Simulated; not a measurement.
# What HF and r²SCAN cost for GeSiNH3Cl

GeSiNH3Cl (SMILES [Cl][Ge]1[NH][SiH2]1) has 7 atoms, and is taken here as neutral and with spin multiplicity 2. A run at the r²SCAN-D4/def2-SVP level (97 basis functions) needed 3.3 s, on 2 threads of an Arm Neoverse V2. Every run below took under ten seconds.

Neighbour distances include: Ge–Cl 2.20 Å, Ge–Si 2.64 Å, Ge–N 1.98 Å, Si–N 1.70 Å. Single points, computed with an electronic-structure code. Settings: unrestricted. Hardware for each run: 2 threads of an Arm Neoverse V2.
- r²SCAN-D4 (def2-SVP, 97 functions; no search from other starts): 3.3 s; energy −2882.63852 hartree
- HF (STO-3G, 44 functions): 0.32 s; energy −2847.40459 hartree

No cost ratio is given, since the runs differ in settings.

The r²SCAN-D4/def2-SVP run was launched with `dft run input.yaml --threads 2 --pin off --max-ram 4350MiB --events-out events.jsonl --progress --plain --runs-dir runs`.

Times are wall-clock times, each measured once on a shared host, where other jobs can slow it. The times of the program are those of a development build of December 2026. Unless noted, its times include a search for a lower state from other starts. Results belong to these settings; their convergence is not shown here.
